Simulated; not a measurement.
# The cost of calculations on C4H9BCl2

C4H9BCl2 (SMILES CC(C)CB(Cl)Cl) has 16 atoms, and is taken here as neutral and with spin multiplicity 1. A run at the CCSD(T)/def2-TZVPP level (365 basis functions) took 25 s, on one NVIDIA H100 GPU and 2 threads of an AMD EPYC 7R13 (Zen 3). Every run below took under a minute.

Neighbour distances: B–Cl 1.75 Å, C–C 1.52 to 1.53 Å, B–C 1.56 Å, C–H 1.09 to 1.10 Å. Single points, computed with an electronic-structure code. Each one ran with one NVIDIA H100 GPU and 2 threads of an AMD EPYC 7R13 (Zen 3).

| Method | Basis | Energy (hartree) | Correlation energy (hartree) | HOMO–LUMO gap (eV) | Dipole (D) | Wall time | Notes |
| --- | --- | --- | --- | --- | --- | --- | --- |
| LDA | def2-TZVPP (365 functions) | −1098.53534 | – | 5.09 | – | 3.7 s |  |
| revPBE-D4 | def2-TZVPP (365 functions) | −1103.10127 | – | 5.28 | – | 3.9 s |  |
| B97M-V | def2-TZVPP (365 functions) | −1103.07263 | – | 6.07 | – | 4.2 s |  |
| r²SCAN-D4 | def2-TZVPP (365 functions) | −1103.11562 | – | 5.84 | 1.54 | 4.0 s | also forces |
| CAM-B3LYP-D4 | def2-TZVPP (365 functions) | −1103.21503 | – | 10.13 | – | 4.5 s |  |
| HSE06-D4 | def2-TZVPP (365 functions) | −1102.73907 | – | 6.77 | – | 9.0 s |  |
| PBE0-D4 | def2-TZVPP (365 functions) | −1102.76735 | – | 7.56 | – | 4.8 s |  |
| B2PLYP | def2-TZVPP (365 functions) | −1102.84795 | – | – | – | 5.5 s | 15 frozen orbitals |
| MP2 | def2-QZVPP (695 functions) | −1101.88663 | −1.26800 | – | – | 9.5 s | 15 frozen orbitals |
| RPA@PBE | def2-TZVPP (365 functions) | −1102.48146 | −1.96699 | – | – | 3.9 s | 15 frozen orbitals |
| CCSD(T) | def2-TZVPP (365 functions) | −1101.89399 | −1.30876 | – | – | 25 s | 15 frozen orbitals |

No ratio to LDA/def2-TZVPP is drawn for the higher levels, because of different settings or a GPU on a shared host.

The CCSD(T)/def2-TZVPP run was launched with `dft run in.yaml --threads 2 --pin off --events-out ev --progress --plain --max-ram 22528MiB --backend cuda --devices 0, --max-vram 18GiB`.

Times are wall-clock times, each measured once on a host shared with other jobs, which makes it rough. Other jobs may have used the GPU too. The program was a development build of December 2026, and later builds may differ in speed. Unless noted, its times include a search for a lower state from other starts. The results hold for the settings shown, and need not be converged.
